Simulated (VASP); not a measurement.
# GaSi15O32: results and run times by method

The system is a supercell of composition GaSi15O32 with a charge of +1 per cell. A run at the HSE06 level (48 atoms, 1×1×1 k mesh) finished in 20 min in VASP, on one NVIDIA H100 GPU and 4 MPI ranks on an AMD EPYC 7R13 (Zen 3).

Cell: 48 atoms, edges of 10.098 Å, angles of 119.6°, 119.6° and 90.7°, 15.27 Å³ per atom. Single points with forces, stress and populations, computed with VASP 6.6.1. Settings: a 1×1×1 k mesh; spin-polarised; total moment held.
- PBE (plane waves to 520 eV with PAW (Ga_d, O, Si)): 8.9 min with 1 MPI rank on an AMD EPYC (Zen 5); largest force 0.047 eV/Å, net moment 2.00 μB
- r²SCAN (plane waves to 580 eV with PAW (Ga_d, O, Si)): 69 min with 1 MPI rank on an Intel Xeon Platinum 8259CL (Cascade Lake); largest force 0.350 eV/Å, net moment 2.00 μB
- HSE06 (plane waves to 520 eV with PAW (Ga_d, O, Si); PRECFOCK = Fast; also field gradients): 20 min on one NVIDIA H100 GPU and 4 MPI ranks on an AMD EPYC 7R13 (Zen 3); largest force 1.015 eV/Å, net moment 2.00 μB

No ratio to PBE is drawn for r²SCAN or HSE06, since the runs differ in hardware and settings. The times of r²SCAN and HSE06 include a first step with PBE, which took 23 min and 3.7 min. A busy host probably lengthened the run of HSE06.

Each step of the HSE06 run was launched with `mpirun -np 4 vasp_std > vasp.out`.

Each time is the wall time of a single run on a shared host, where other jobs can slow it. Other jobs may have used the GPU too. The 1×1×1 mesh is coarse, and a denser one would cost more. The results hold for the settings shown, and need not be converged.
